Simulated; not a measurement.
# What HF and r²SCAN cost for CF3Si2

CF3Si2 (SMILES [C]#[Si][Si](F)(F)F) has 6 atoms, and is taken here as neutral and with spin multiplicity 2. A run at the r²SCAN-D4/def2-SVP level (92 basis functions) needed 9.3 s, on 2 threads of an Intel Xeon 6975P-C (Granite Rapids).

Neighbour distances: Si–Si 2.28 Å, Si–F 1.60 Å, Si–C 1.71 Å. Single points, run with an electronic-structure code. Settings: unrestricted. Hardware for each run: 2 threads of an Intel Xeon 6975P-C (Granite Rapids).
- r²SCAN-D4 (def2-SVP, 92 functions; no search from other starts): 9.3 s; energy −915.91976 hartree
- HF (STO-3G, 38 functions): 5.1 s; energy −902.56633 hartree

No cost ratio is given, since the runs differ in settings. ⟨S²⟩ of the unrestricted determinant reaches 2.27, against 0.75 for a pure spin state.

The r²SCAN-D4/def2-SVP run was launched with `dft run input.yaml --threads 2 --pin off --max-ram 4350MiB --events-out events.jsonl --progress --plain --runs-dir runs`.

Times are wall-clock times, each measured once on a host shared with other jobs, which makes it rough. The program was a development build of December 2026, and later builds may differ in speed. Unless noted, its times include a search for a lower state from other starts. Results belong to these settings; their convergence is not shown here.
